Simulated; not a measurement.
# The cost of calculations on CH6FGeNO

CH6FGeNO (SMILES C[O][GeH]([NH2])[F]) has 11 atoms, and is taken here as neutral and with spin multiplicity 1. A run at the CCSD(T)/def2-SVP level (118 basis functions) needed 60 s, on 2 threads of an AMD EPYC (Zen 3). Every run below took under five minutes.

Neighbour distances include: Ge–F 1.74 Å, Ge–O 1.76 Å, Ge–N 1.81 Å, C–O 1.40 Å. Single points, computed with an electronic-structure code. Hardware for each run: 2 threads of an AMD EPYC (Zen 3).

| Method | Basis | Energy (hartree) | Correlation energy (hartree) | Wall time | Notes |
| --- | --- | --- | --- | --- | --- |
| MP2 | def2-TZVPP (256 functions) | −2346.80602 | −1.13127 | 29 s | 13 frozen orbitals |
| CCSD(T) | def2-SVP (118 functions) | −2346.03425 | −0.96462 | 60 s | 13 frozen orbitals |

No cost ratio is given, since the runs differ in settings.

Another geometry was used too. Neighbour distances include: Ge–F 1.76 Å, Ge–O 1.73 Å, Ge–N 1.80 Å, C–O 1.42 Å. Single point, computed with an electronic-structure code. Settings: def2-SVP (118 functions); no search from other starts. r²SCAN-D4 took 6.3 s on 2 threads of an AMD EPYC (Zen 3). Result: energy −2347.98535 hartree.

The CCSD(T)/def2-SVP run was launched with `dft run input.yaml --threads 2 --pin off --max-ram 4350MiB --events-out events.jsonl --progress --plain --runs-dir runs`.

Times are wall-clock times, each measured once on a host shared with other jobs, which makes it rough. The program was a development build of December 2026, and later builds may differ in speed. Unless noted, its times include a search for a lower state from other starts. Results belong to these settings; their convergence is not shown here.
